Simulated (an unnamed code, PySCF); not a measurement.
# C3H5F3OS at 4 levels of theory: results, times and hardware

C3H5F3OS (SMILES CSCOC(F)(F)F) has 13 atoms, and is taken here as neutral and with spin multiplicity 1. A run at the CCSD(T)/def2-SVP level (141 basis functions) took 44 s in the unnamed code, on 4 threads of an Arm Neoverse V1.

Neighbour distances: C–S 1.79 to 1.81 Å, C–F 1.32 to 1.35 Å, C–O 1.34 to 1.44 Å, C–H 1.10 Å. Single points, run with the unnamed code. Each one ran with 4 threads of an Arm Neoverse V1.

| Method | Basis | Energy (hartree) | Correlation energy (hartree) | Wall time | Notes |
| --- | --- | --- | --- | --- | --- |
| MP2 | def2-TZVPP (329 functions) | −889.10748 | −1.65259 | 9.9 s | 12 frozen orbitals |
| CCSD(T) | def2-SVP (141 functions) | −888.07443 | −1.35711 | 44 s | 12 frozen orbitals |

No ratio is drawn from the two times, since the runs differ in settings.

Another geometry was used too. Neighbour distances: C–S 1.81 Å, C–F 1.33 to 1.34 Å, C–O 1.32 to 1.43 Å, C–H 1.08 to 1.09 Å. NMR calculation, computed with PySCF 2.14.0 (with in-house routines). Settings: IGLO-II (219 functions); density fitting; ωB97X-D. Result: mean C shielding 114.1 ppm, mean H shielding 28.87 ppm, HOMO–LUMO gap 11.34 eV.

Another geometry was used too. Neighbour distances: C–S 1.80 to 1.81 Å, C–F 1.32 to 1.35 Å, C–O 1.32 to 1.44 Å, C–H 1.08 to 1.09 Å. Single point, run with the unnamed code. Settings: def2-SVP (141 functions); no search from other starts. r²SCAN-D4 took 1.9 s on 4 threads of an Arm Neoverse V1. Result: energy −889.52475 hartree.

The CCSD(T)/def2-SVP run was launched with `dft run input.yaml --threads 4 --pin off --max-ram 7830MiB --events-out events.jsonl --progress --plain --runs-dir runs`.

Each time is the wall time of a single run on a host shared with other jobs, which makes it rough. The times of the unnamed code are those of a development build of December 2026. Unless noted, its times include a search for a lower state from other starts. Results belong to these settings; their convergence is not shown here.
